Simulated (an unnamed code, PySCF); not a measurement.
# SiNH4 at 14 levels of theory: results, times and hardware

SiNH4 has 6 atoms, and is taken here with a charge of +1 and with spin multiplicity 3, which need not be its ground state. A run at the CCSD(T)/def2-QZVPP level (247 basis functions) needed 17 s in the unnamed code, on one NVIDIA H100 GPU and 1 thread of an AMD EPYC 7R13 (Zen 3).

Neighbour distances: Si–N 1.73 Å, Si–H 1.49 Å, N–H 1.01 Å. Single points, run with the unnamed code.

| Method | Basis | Energy (hartree) | Correlation energy (hartree) | Wall time | Hardware | Notes |
| --- | --- | --- | --- | --- | --- | --- |
| PBE | cc-pVDZ (52 functions) | −345.99802 | – | 8.5 s | 1 thread, Arm Neoverse V1 | unrestricted |
| B97M-V | cc-pVDZ (52 functions) | −346.13427 | – | 22 s | 1 thread, Arm Neoverse V1 | unrestricted |
| r²SCAN | cc-pVDZ (52 functions) | −346.16850 | – | 8.5 s | 1 thread, Arm Neoverse V1 | unrestricted; also forces |
| HF | cc-pVDZ (52 functions) | −345.36000 | – | 0.66 s | 1 thread, Arm Neoverse V1 | unrestricted |
| B3LYP | cc-pVDZ (52 functions) | −346.24536 | – | 4.2 s | 1 thread, Arm Neoverse V1 | unrestricted |
| r²SCANh | cc-pVDZ (52 functions) | −346.16626 | – | 7.5 s | 1 thread, Arm Neoverse V1 | unrestricted |
| ωB97M-V | cc-pVDZ (52 functions) | −346.16536 | – | 17 s | 1 thread, Arm Neoverse V1 | unrestricted; also forces |
| B2PLYP | cc-pVDZ (52 functions) | −346.03973 | – | 4.8 s | 1 thread, Arm Neoverse V1 | 6 frozen orbitals; unrestricted |
| MP2 | cc-pVDZ (52 functions) | −345.57996 | −0.22522 | 1.3 s | 1 thread, Arm Neoverse V1 | no frozen orbitals; restricted open-shell |
| RPA@PBE | cc-pVDZ (52 functions) | −345.75246 | −0.44234 | 11 s | 1 thread, Arm Neoverse V1 | 6 frozen orbitals; unrestricted |
| CCSD(T) | cc-pVDZ (52 functions) | −345.61203 | −0.25203 | 7.0 s | 1 thread, Arm Neoverse V1 | 6 frozen orbitals; unrestricted; also forces |
| CCSD(T) | def2-QZVPP (247 functions) | −345.73678 | −0.32610 | 17 s | 1 × NVIDIA H100 + 1 thread, AMD EPYC 7R13 (Zen 3) | 6 frozen orbitals; unrestricted |
| CCSDT(Q) | cc-pVDZ (52 functions) | −345.61312 | −0.25311 | 51 s | 1 thread, Arm Neoverse V1 | 6 frozen orbitals; unrestricted |
| CCSDTQ | 6-31G (30 functions) | −345.42696 | −0.15135 | 70 s | 1 × NVIDIA H100 + 1 thread, AMD EPYC 7R13 (Zen 3) | 6 frozen orbitals; unrestricted |

No ratio to PBE/cc-pVDZ is drawn for the higher levels, because of different hardware or settings or searches for a lower state. CCSDT(Q)/cc-pVDZ lies 1.09 millihartree below CCSD(T)/cc-pVDZ.

Another geometry was used too. Neighbour distances: Si–N 1.74 Å, Si–H 1.50 Å, N–H 1.01 Å. Single points, computed with PySCF 2.14.0 (with in-house routines). Settings: ma-def2-TZVP (100 functions); unrestricted. Hardware for each run: 1 thread of an Arm Neoverse V1.

| Method | Energy (hartree) | Correlation energy (hartree) | Notes |
| --- | --- | --- | --- |
| HF | −345.40069 | – | density fitting |
| PBE0-D3(BJ) | −346.08105 | – | density fitting |
| MP2 | −345.65400 | −0.25329 | 6 frozen orbitals |
| CCSD(T) | −345.69889 | −0.29819 | 6 frozen orbitals |

No ratio to HF is drawn for PBE0-D3(BJ), MP2 or CCSD(T), because of different settings or a very short run. MP2 gives 85 % of the correlation energy of CCSD(T).

The CCSD(T)/def2-QZVPP run was launched with `dft run in.yaml --threads 1 --pin off --events-out ev --progress --plain --max-ram 16896MiB --backend cuda --devices 0, --max-vram 18GiB`.

Times are wall-clock times, each measured once on a host shared with other jobs, which makes it rough. Other jobs may have used the GPU too. The unnamed code was a development build of December 2026, and later builds may differ in speed. Unless noted, its times include a search for a lower state from other starts. Results belong to these settings; their convergence is not shown here.
